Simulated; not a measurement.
# What PBE and HSE06 cost for CaSi63C64

The system is a supercell of composition CaSi63C64. A run at the HSE06 level (128 atoms, 1×1×1 shifted k mesh) needed 94 s, on one NVIDIA H100 GPU and 4 threads of an AMD EPYC 7R13 (Zen 3), building on an earlier run. Every run below took under five minutes.

Cell: 128 atoms, edges of 12.388 Å, angles of 60°, 10.50 Å³ per atom. Single points with forces, run with an electronic-structure code. Settings: spin-polarised; total moment held. Each run used one NVIDIA H100 GPU and 4 threads of an AMD EPYC 7R13 (Zen 3).
- PBE (plane waves to 420 eV with PAW (an earlier set); 1×1×1 shifted mesh; started from an earlier run): 7.5 s; gap 0.30 eV, largest force 0.021 eV/Å, net moment 2.00 μB
- r²SCAN (plane waves to 500 eV with PAW (an earlier set); 2×2×2 shifted mesh): 19 s; gap 0.27 eV, largest force 0.179 eV/Å, net moment 2.00 μB
- HSE06 (plane waves to 420 eV with PAW (an earlier set); 1×1×1 shifted mesh; started from an earlier run; also populations, field gradients and analysis of states): 94 s; largest force 0.190 eV/Å

No ratio to PBE is drawn for r²SCAN or HSE06, since the runs differ in settings. At one k point in this cell, the results of HSE06 may be off.

Times are wall-clock times, each measured once on a shared host, where other jobs can slow it. Other jobs may have used the GPU too. The program was a development build of December 2026, and later builds may differ in speed. With spin, its times can include a search for a lower state. Gaps lie between the cell's highest filled and lowest empty level on the k mesh. Results belong to these settings; their convergence is not shown here.
